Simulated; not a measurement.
# How long does CCSD(T) take for CH14O4Si4?

CH14O4Si4 has 23 atoms, and is taken here as neutral and with spin multiplicity 1. A run at the CCSD(T)/def2-TZVPP level (519 basis functions) needed 75 s, on one NVIDIA H100 GPU and 4 threads of an AMD EPYC 7R13 (Zen 3). Every run below took under five minutes.

Neighbour distances include: Si–O 1.63 to 1.95 Å, Si–C 1.86 Å, Si–H 1.48 to 1.49 Å, O–H 0.96 to 1.10 Å. The geometry comes from a search for a transition state. Single points, run with an electronic-structure code.

| Method | Basis | Energy (hartree) | Correlation energy (hartree) | HOMO–LUMO gap (eV) | Wall time | Hardware | Notes |
| --- | --- | --- | --- | --- | --- | --- | --- |
| BLYP-D4 | def2-TZVPP (519 functions) | −1505.77215 | – | – | 8.0 s | 1 × NVIDIA H100 + 4 threads, AMD EPYC 7R13 (Zen 3) |  |
| PBE-D4 | def2-TZVPP (519 functions) | −1504.84750 | – | – | 7.0 s | 1 × NVIDIA H100 + 4 threads, AMD EPYC 7R13 (Zen 3) |  |
| B97M-V | def2-TZVPP (519 functions) | −1505.45013 | – | – | 17 s | 1 × NVIDIA H100 + 4 threads, AMD EPYC 7R13 (Zen 3) |  |
| r²SCAN-D4 | def2-TZVPP (519 functions) | −1505.56558 | – | – | 10 s | 1 × NVIDIA H100 + 4 threads, AMD EPYC 7R13 (Zen 3) |  |
| HF | STO-3G (75 functions) | −1483.42416 | – | – | 0.60 s | 4 threads, AMD EPYC 7R13 (Zen 3) |  |
| B3LYP-D4 | def2-TZVPP (519 functions) | −1505.96784 | – | – | 5.5 s | 1 × NVIDIA H100 + 4 threads, AMD EPYC 7R13 (Zen 3) |  |
| PBE0-D4 | def2-TZVPP (519 functions) | −1504.98007 | – | 8.01 | 18 s | 1 × NVIDIA H100 + 4 threads, AMD EPYC 7R13 (Zen 3) |  |
| ωB97M-V | def2-TZVPP (519 functions) | −1505.62567 | – | – | 5.5 s | 1 × NVIDIA H100 + 4 threads, AMD EPYC 7R13 (Zen 3) |  |
| PBE-QIDH | def2-TZVPP (519 functions) | −1504.59237 | – | – | 7.5 s | 1 × NVIDIA H100 + 4 threads, AMD EPYC 7R13 (Zen 3) | 25 frozen orbitals |
| MP2 | def2-QZVPP (985 functions) | −1503.49657 | −1.78756 | – | 9.0 s | 1 × NVIDIA H100 + 4 threads, AMD EPYC 7R13 (Zen 3) | 25 frozen orbitals |
| RPA@PBE | def2-TZVPP (519 functions) | −1504.27603 | −2.75599 | – | 9.0 s | 1 × NVIDIA H100 + 4 threads, AMD EPYC 7R13 (Zen 3) | 25 frozen orbitals |
| CCSD(T) | def2-TZVPP (519 functions) | −1503.45643 | −1.80220 | – | 75 s | 1 × NVIDIA H100 + 4 threads, AMD EPYC 7R13 (Zen 3) | 25 frozen orbitals |

No ratio to PBE-D4/def2-TZVPP is drawn for the higher levels, because of different settings or a GPU on a shared host.

The CCSD(T)/def2-TZVPP run was launched with `dft run in.yaml --threads 4 --pin off --events-out ev --progress --plain --max-ram 66560MiB --backend cuda --devices 0, --max-vram 37GiB`.

Times are wall-clock times, each measured once on a host shared with other jobs, which makes it rough. Other jobs may have used the GPU too. The program was a development build of December 2026, and later builds may differ in speed. Unless noted, its times include a search for a lower state from other starts. The results hold for the settings shown, and need not be converged.
